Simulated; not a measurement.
How long does r²SCANh take for CH2BrNO?

CH2BrNO has 6 atoms, and is taken here with a charge of +1 and with spin multiplicity 2. A run at the r²SCANh-D3(BJ)/x2c-TZVPPall level (169 basis functions) needed 48 s, on 2 threads of an Arm Neoverse V2. Every run below took under a minute.

Neighbour distances include: C–Br 1.89 Å, C–O 1.34 Å, C–N 1.25 Å, O–H 0.97 Å. Single points, computed with an electronic-structure code. Settings: unrestricted. Hardware for each run: 2 threads of an Arm Neoverse V2.

Method          Basis                         Energy (hartree)  Wall time
B3LYP5          pcseg-2 (161 functions)       −2742.96387       28 s
r²SCANh-D3(BJ)  x2c-TZVPPall (169 functions)  −2775.18712       48 s

No cost ratio is given, since the runs differ in settings.

The r²SCANh-D3(BJ)/x2c-TZVPPall run was launched with:
    dft run in.yaml --threads 2 --pin off --events-out ev --progress --plain --max-ram 4352MiB

Each time is the wall time of a single run on a host shared with other jobs, which makes it rough. The times of the program are those of a development build of December 2026. Unless noted, its times include a search for a lower state from other starts. The results hold for the settings shown, and need not be converged.
